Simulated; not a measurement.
# C2H9AsSi: results and run times by method

C2H9AsSi has 13 atoms, and is taken here as neutral and with spin multiplicity 1. A run at the CCSD(T)/def2-TZVPP level (278 basis functions) took 3.1 min, on 8 threads of an Intel Xeon at 2.5 GHz.

Neighbour distances include: Si–As 2.37 Å, Si–C 1.87 Å, As–H 1.52 Å, Si–H 1.49 Å. The geometry need not be a minimum. Single points, run with an electronic-structure code. Each one ran with 8 threads of an Intel Xeon at 2.5 GHz.

| Method | Basis | Energy (hartree) | Correlation energy (hartree) | HOMO–LUMO gap (eV) | Wall time | Notes |
| --- | --- | --- | --- | --- | --- | --- |
| BLYP-D4 | def2-TZVPP (278 functions) | −2607.06708 | – | – | 4.1 s |  |
| PBE-D4 | def2-TZVPP (278 functions) | −2606.46181 | – | – | 4.8 s |  |
| B97M-V | def2-TZVPP (278 functions) | −2606.58170 | – | – | 11 s |  |
| r²SCAN-D4 | def2-TZVPP (278 functions) | −2606.97941 | – | – | 6.0 s |  |
| B3LYP-D4 | def2-TZVPP (278 functions) | −2607.15438 | – | – | 6.0 s |  |
| PBE0-D4 | def2-TZVPP (278 functions) | −2606.57623 | – | 7.48 | 6.0 s |  |
| ωB97M-V | def2-TZVPP (278 functions) | −2606.85208 | – | – | 12 s |  |
| PBE-QIDH | def2-TZVPP (278 functions) | −2606.15063 | – | – | 10 s | 16 frozen orbitals |
| MP2 | def2-QZVPP (543 functions) | −2605.31192 | −1.07839 | – | 48 s | 16 frozen orbitals |
| RPA@PBE | def2-TZVPP (278 functions) | −2605.42011 | −1.30123 | – | 8.0 s | 16 frozen orbitals |
| CCSD(T) | def2-TZVPP (278 functions) | −2605.02255 | −0.84713 | – | 3.1 min | 16 frozen orbitals |

With matching settings and hardware, PBE-QIDH/def2-TZVPP took about 2.1 times as long as PBE-D4/def2-TZVPP, RPA@PBE/def2-TZVPP about 1.7 times and CCSD(T)/def2-TZVPP about 39 times. No ratio to PBE-D4/def2-TZVPP is drawn for MP2/def2-QZVPP, since the runs differ in settings.

The CCSD(T)/def2-TZVPP run was launched with `dft run in.yaml --threads 8 --pin off --events-out ev --progress --plain --max-ram 19148MiB`.

Each time is the wall time of a single run on a shared host, where other jobs can slow it. The program was a development build of December 2026, and later builds may differ in speed. Unless noted, its times include a search for a lower state from other starts. The results hold for the settings shown, and need not be converged.
